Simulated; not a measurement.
How long does r²SCAN take for C5H7FN2?

C5H7FN2 (SMILES CCc1cc(F)n[nH]1) has 15 atoms, and is taken here as neutral and with spin multiplicity 1. A run at the r²SCAN-D4/def2-SVP level (147 basis functions) finished in 1.6 s, on 4 threads of an Arm Neoverse V2.

Neighbour distances include: C–F 1.33 Å, N–N 1.33 Å, C–N 1.32 to 1.35 Å, C–C 1.38 to 1.53 Å. Single points, computed with an electronic-structure code. Each one ran with 4 threads of an Arm Neoverse V2.

Method     Basis                     Energy (hartree)  Wall time  Notes
r²SCAN-D4  def2-SVP (147 functions)  −403.55661        1.6 s      no search from other starts
HF         STO-3G (47 functions)     −396.59757        0.26 s

No ratio is drawn from the two times, since the runs differ in settings.

The r²SCAN-D4/def2-SVP run was launched with:
    dft run input.yaml --threads 4 --pin off --max-ram 7830MiB --events-out events.jsonl --progress --plain --runs-dir runs

Times are wall-clock times, each measured once on a shared host, where other jobs can slow it. The times of the program are those of a development build of December 2026. Unless noted, its times include a search for a lower state from other starts. The results hold for the settings shown, and need not be converged.
